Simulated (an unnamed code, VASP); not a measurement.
# Si11AsO24 at 4 levels of theory: results, times and hardware

The system is a supercell of composition Si11AsO24 with a charge of +1 per cell. A run at the HSE06 level (36 atoms, 1×1×1 shifted k mesh) took 30 s in the unnamed code, on 8 threads of an Intel Xeon at 2.7 GHz, building on an earlier run.

Cell: 36 atoms, edges of 7.454, 7.454 and 10.042 Å, angles of 70.3°, 70.3° and 71.4°, 13.36 Å³ per atom. Single points with forces, computed with the unnamed code. Settings: a 1×1×1 shifted k mesh; no spin polarisation. Each one ran with 8 threads of an Intel Xeon at 2.7 GHz.

| Method | Basis | Gap (eV) | Largest force (eV/Å) | Wall time | Notes |
| --- | --- | --- | --- | --- | --- |
| LDA | PAW (an earlier set), 420 eV | 3.89 | 0.457 | 4.6 s |  |
| PBE | PAW (an earlier set), 550 eV | 4.02 | 0.009 | 6.0 s |  |
| r²SCAN | PAW (an earlier set), 500 eV | 4.71 | 0.534 | 7.2 s |  |
| HSE06 | PAW (an earlier set), 420 eV | 6.05 | 0.742 | 30 s | started from an earlier run; also populations and analysis of states |

No ratio to PBE is drawn for r²SCAN or HSE06, since the runs differ in settings. From LDA to HSE06 the gap goes from 3.89 to 6.05 eV.

The cell is the same as above. Single points with forces and stress, run with VASP 6.6.1. Settings: no spin polarisation. Hardware for each run: 1 MPI rank on an AMD EPYC (Zen 5).

| Method | Basis | k mesh | Largest force (eV/Å) | Notes |
| --- | --- | --- | --- | --- |
| PBE | PAW (As, O, Si), 520 eV | 1×1×1 | 0.465 |  |
| r²SCAN | PAW (As, O, Si), 580 eV | 1×1×1 shifted | 0.341 | symmetry off |
| HSE06 | PAW (As, O, Si), 520 eV | 1×1×1 shifted | 0.525 | PRECFOCK = Fast; symmetry off |

The HSE06 (unnamed code) run was launched with `dft run input.yaml --threads 8 --pin off --max-ram 19783MiB --backend cpu --events-out ev --progress --plain --runs-dir out`.

Each time is the wall time of a single run on a host shared with other jobs, which makes it rough. The times of the unnamed code are those of a development build of December 2026. Gaps lie between the cell's highest filled and lowest empty level on the k mesh. The 1×1×1 mesh is coarse, and a denser one would cost more. Results belong to these settings; their convergence is not shown here.
